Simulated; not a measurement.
How long does HSE06 take for Zr8HO16?

The system is a supercell of composition Zr8HO16 with a charge of −1 per cell. A run at the HSE06 level (25 atoms, 1×1×1 shifted k mesh) finished in 45 s, on one NVIDIA H100 GPU and 2 threads of an AMD EPYC 7R13 (Zen 3), building on an earlier run. Every run below took under a minute.

Cell: 25 atoms, edges of 7.357 Å, angles of 121°, 121° and 88.2°, 11.08 Å³ per atom. Single points with forces, run with an electronic-structure code. Settings: a 1×1×1 shifted k mesh; no spin polarisation. Each one ran with one NVIDIA H100 GPU and 2 threads of an AMD EPYC 7R13 (Zen 3).

Method  Basis        Gap (eV)  Largest force (eV/Å)  Wall time  Notes
PBE     PAW, 550 eV  3.29      0.014                 11 s
r²SCAN  PAW, 500 eV  3.71      0.085                 3.2 s
HSE06   PAW, 420 eV  4.68      0.192                 45 s       started from an earlier run; also populations and analysis of states

No ratio to PBE is drawn for r²SCAN or HSE06, since the runs differ in settings.

Times are wall-clock times, each measured once on a host shared with other jobs, which makes it rough. Other jobs may have used the GPU too. The program was a development build of December 2026, and later builds may differ in speed. Gaps lie between the cell's highest filled and lowest empty level on the k mesh. The 1×1×1 mesh is coarse, and a denser one would cost more. The results hold for the settings shown, and need not be converged.
